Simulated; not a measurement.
# CH30Si21: results and run times by method

CH30Si21 has 52 atoms, and is taken here as neutral and with spin multiplicity 1. A run at the RPA@PBE/def2-SVP level (542 basis functions) finished in 11 s, on one NVIDIA H100 GPU and 2 threads of an AMD EPYC 7R13 (Zen 3), building on an earlier run.

Neighbour distances: Si–Si 2.34 to 2.36 Å, Si–C 1.91 Å, Si–H 1.51 Å, C–H 1.11 Å. Single points, run with an electronic-structure code. Settings: no search from other starts; started from an earlier run. Hardware for each run: one NVIDIA H100 GPU and 2 threads of an AMD EPYC 7R13 (Zen 3).

| Method | Basis | Energy (hartree) | Correlation energy (hartree) | HOMO–LUMO gap (eV) | Dipole (D) | Wall time | Notes |
| --- | --- | --- | --- | --- | --- | --- | --- |
| PBE-D4 | def2-TZVP (988 functions) | −6132.87904 | – | 3.93 | – | 6.5 s | density fitting |
| r²SCAN-D4 | def2-SVP (542 functions) | −6133.33591 | – | 4.44 | 0.84 | 12 s | density fitting; also forces |
| PBE0-D4 | def2-TZVP (988 functions) | −6133.49004 | – | 5.54 | – | 11 s | density fitting |
| MP2 | def2-SVP (542 functions) | −6123.33209 | −2.18826 | – | – | 7.5 s | 106 frozen orbitals |
| RPA@PBE | def2-SVP (542 functions) | −6124.97196 | −4.07844 | – | – | 11 s | 106 frozen orbitals |

No ratio to PBE-D4/def2-TZVP is drawn for the higher levels, because of different settings or a start from an earlier run.

The RPA@PBE/def2-SVP run was launched with `dft run in.yaml --threads 2 --pin off --events-out ev --progress --plain --max-ram 32768MiB --backend cuda --devices 0, --max-vram 18GiB`.

Each time is the wall time of a single run on a shared host, where other jobs can slow it. Other jobs may have used the GPU too. The program was a development build of December 2026, and later builds may differ in speed. The results hold for the settings shown, and need not be converged.
